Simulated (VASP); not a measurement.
# What PBE and HSE06 cost for TaInO3

The system is a crystal of composition TaInO3. A run at the HSE06 level (5 atoms, 3×3×3 k mesh) needed 5.1 min in VASP, with 1 MPI rank on an Intel Xeon Platinum 8559C (Emerald Rapids). Every run below took under ten minutes.

Cell: 5 atoms, space group Pm-3m, edges of 4.067 Å, angles of 90°, 13.46 Å³ per atom. Single points, run with VASP 6.6.1. Settings: a 7×7×7 k mesh; no spin polarisation.
- PBE (plane waves to 520 eV with PAW (In_d, O, Ta_pv)): 46 s with 1 MPI rank on an AMD EPYC 7R43 (Zen 3); gap 0.10 eV, pressure 0.4 GPa
- r²SCAN (plane waves to 500 eV with PAW (In, O, Ta); also field gradients): 78 s with 1 MPI rank on an Intel Xeon Platinum 8559C (Emerald Rapids); gap 0.09 eV, pressure −5.9 GPa

No ratio is drawn from the two times, since the runs differ in hardware and settings.

Another cell: 5 atoms, space group Pm-3m, edges of 3.806 Å, angles of 90°, 11.03 Å³ per atom. Single point, run with VASP 6.6.1. Settings: plane waves to 520 eV with PAW (In_d, O, Ta_pv); a 3×3×3 k mesh; no spin polarisation. HSE06 took 5.1 min with 1 MPI rank on an Intel Xeon Platinum 8559C (Emerald Rapids). Result: gap 0.51 eV, pressure 52.8 GPa.

The time of HSE06 includes a first step with PBE, which took 5.8 s.

Each step of the HSE06 run was launched with `mpirun -np 1 vasp_std > vasp.out`.

Times are wall-clock times, each measured once on a host shared with other jobs, which makes it rough. Gaps are read on the k mesh, which can miss the band edges. Results belong to these settings; their convergence is not shown here.
